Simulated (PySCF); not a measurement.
# The cost of calculations on C11H9BrN2O

C11H9BrN2O (SMILES CC(=O)Nc1ccc(Br)c2cccnc12) has 24 atoms, and is taken here as neutral and with spin multiplicity 1. An NMR calculation at the B3LYP/pcSseg-1 level (324 basis functions) finished in 4.3 min in PySCF, on 1 thread of an Intel Xeon Platinum 8259CL (Cascade Lake). Every run below took under five minutes.

Neighbour distances include: C–Br 1.91 Å, C–O 1.21 Å, C–N 1.30 to 1.38 Å, C–C 1.37 to 1.51 Å. NMR calculations, run with PySCF 2.14.0 (with in-house routines). Settings: pcSseg-1 (324 functions); density fitting. Each run used 1 thread of an Intel Xeon Platinum 8259CL (Cascade Lake).
- PBE: 4.3 min; mean C shielding 55.3 ppm, mean H shielding 24.98 ppm, HOMO–LUMO gap 2.63 eV
- B3LYP: 4.3 min; mean C shielding 51.4 ppm, mean H shielding 25.19 ppm, HOMO–LUMO gap 3.98 eV
- PBE0: 2.6 min; mean C shielding 57.3 ppm, mean H shielding 24.98 ppm, HOMO–LUMO gap 4.33 eV

At the same numerical settings on the same kind of machine, PBE0 took about 0.59 times as long as PBE. A ratio under one can come from fewer iterations or a quieter host. No ratio to PBE is drawn for B3LYP, because of possibly different loads on the hosts. A busy host probably lengthened the run of B3LYP.

Times are wall-clock times, each measured once on a shared host, where other jobs can slow it. The results hold for the settings shown, and need not be converged.
